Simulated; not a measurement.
# BeB32N32 at 5 levels of theory: results, times and hardware

The system is a supercell of composition BeB32N32 with a charge of +2 per cell. A run at the HSE06 level (65 atoms, 1×1×1 shifted k mesh) finished in 48 s, on 7 threads of an Arm Neoverse V2. Every run below took under a minute.

Cell: 65 atoms, edges of 7.212 Å, angles of 90°, 5.77 Å³ per atom. Single points with forces, populations and analysis of states, computed with an electronic-structure code. Settings: a 1×1×1 shifted k mesh; no spin polarisation; symmetry off.

| Method | Basis | Gap (eV) | Largest force (eV/Å) | Wall time | Hardware |
| --- | --- | --- | --- | --- | --- |
| LDA | PAW, 420 eV | 5.72 | 0.081 | 1.9 s | 1 × NVIDIA H100 + 2 threads, AMD EPYC 7R13 (Zen 3) |
| PBE | PAW, 420 eV | 5.83 | 0.048 | 2.2 s | 1 × NVIDIA H100 + 2 threads, AMD EPYC 7R13 (Zen 3) |
| r²SCAN | PAW, 500 eV | 6.42 | 0.202 | 5.1 s | 1 × NVIDIA H100 + 2 threads, AMD EPYC 7R13 (Zen 3) |
| HSE06 | PAW, 420 eV | 7.28 | 0.115 | 48 s | 7 threads, Arm Neoverse V2 |
| PBE0 | PAW, 420 eV | 8.06 | 0.120 | 9.3 s | 1 × NVIDIA H100 + 2 threads, AMD EPYC 7R13 (Zen 3) |

No ratio to PBE is drawn for r²SCAN, HSE06 or PBE0, because of different hardware or settings or a GPU on a shared host. From PBE to HSE06 the gap goes from 5.83 to 7.28 eV.

The HSE06 run was launched with `dft run in.yaml --threads 7 --pin off --max-ram 13300MiB --runs-dir r --events-out ev --progress --plain`.

Each time is the wall time of a single run on a shared host, where other jobs can slow it. Other jobs may have used the GPU too. The times of the program are those of a development build of December 2026. Gaps lie between the cell's highest filled and lowest empty level on the k mesh. The 1×1×1 mesh is coarse, and a denser one would cost more. The results hold for the settings shown, and need not be converged.
